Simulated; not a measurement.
# C4H15N3OSi: results and run times by method

C4H15N3OSi has 24 atoms, and is taken here as neutral and with spin multiplicity 1. A geometry optimisation at the PBE0-D4/STO-3G level (64 basis functions) needed 9.2 min, on 1 thread of an Intel Xeon at 2.5 GHz (Skylake/Cascade Lake). Every run below took under ten minutes.

Neighbour distances at the start include: Si–O 1.68 Å, Si–N 1.82 Å, C–N 1.47 Å, O–H 1.01 Å. Geometry optimisations, run with an electronic-structure code. Settings: STO-3G (64 functions).

| Method | Energy (hartree) | Dipole (D) | Wall time | Hardware |
| --- | --- | --- | --- | --- |
| BLYP | −681.74130 | 1.28 | 3.2 min | 1 thread, Intel Xeon Platinum 8375C (Ice Lake) |
| PBE0-D4 | −681.51365 | 1.34 | 9.2 min | 1 thread, Intel Xeon at 2.5 GHz (Skylake/Cascade Lake) |

No ratio is drawn from the two times, since the runs differ in hardware.

The PBE0-D4 run was launched with `dft run input.yaml --threads 1 --pin off --max-ram 2048MiB --backend cpu --events-out ev --progress --plain --runs-dir out`.

Each time is the wall time of a single run on a shared host, where other jobs can slow it. The program was a development build of December 2026, and later builds may differ in speed. Unless noted, its times include a search for a lower state from other starts. The results hold for the settings shown, and need not be converged.
